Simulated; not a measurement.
# Timings for C3H9NOSi2: r²SCAN, CCSD(T) and more

C3H9NOSi2 (SMILES C=C1CN([SiH3])[SiH]1O) has 16 atoms, and is taken here as neutral and with spin multiplicity 1. A run at the CCSD(T)/def2-SVP level (151 basis functions) needed 30 s, on 4 threads of an Arm Neoverse V1.

Neighbour distances include: Si–O 1.68 Å, Si–N 1.75 to 1.77 Å, Si–C 1.89 Å, C–N 1.49 Å. Single points, computed with an electronic-structure code. Hardware for each run: 4 threads of an Arm Neoverse V1.

| Method | Basis | Energy (hartree) | Correlation energy (hartree) | Wall time | Notes |
| --- | --- | --- | --- | --- | --- |
| MP2 | def2-TZVPP (365 functions) | −827.37158 | −1.17505 | 11 s | 15 frozen orbitals |
| CCSD(T) | def2-SVP (151 functions) | −826.74080 | −1.04602 | 30 s | 15 frozen orbitals |

No ratio is drawn from the two times, since the runs differ in settings.

Another geometry was used too. Neighbour distances include: Si–O 1.62 Å, Si–N 1.72 to 1.75 Å, Si–C 1.89 Å, C–N 1.47 Å. Single point, computed with an electronic-structure code. Settings: def2-SVP (151 functions); no search from other starts. r²SCAN-D4 took 2.3 s on 4 threads of an Arm Neoverse V1. Result: energy −828.16728 hartree.

The CCSD(T)/def2-SVP run was launched with `dft run input.yaml --threads 4 --pin off --max-ram 7830MiB --events-out events.jsonl --progress --plain --runs-dir runs`.

Times are wall-clock times, each measured once on a host shared with other jobs, which makes it rough. The times of the program are those of a development build of December 2026. Unless noted, its times include a search for a lower state from other starts. The results hold for the settings shown, and need not be converged.
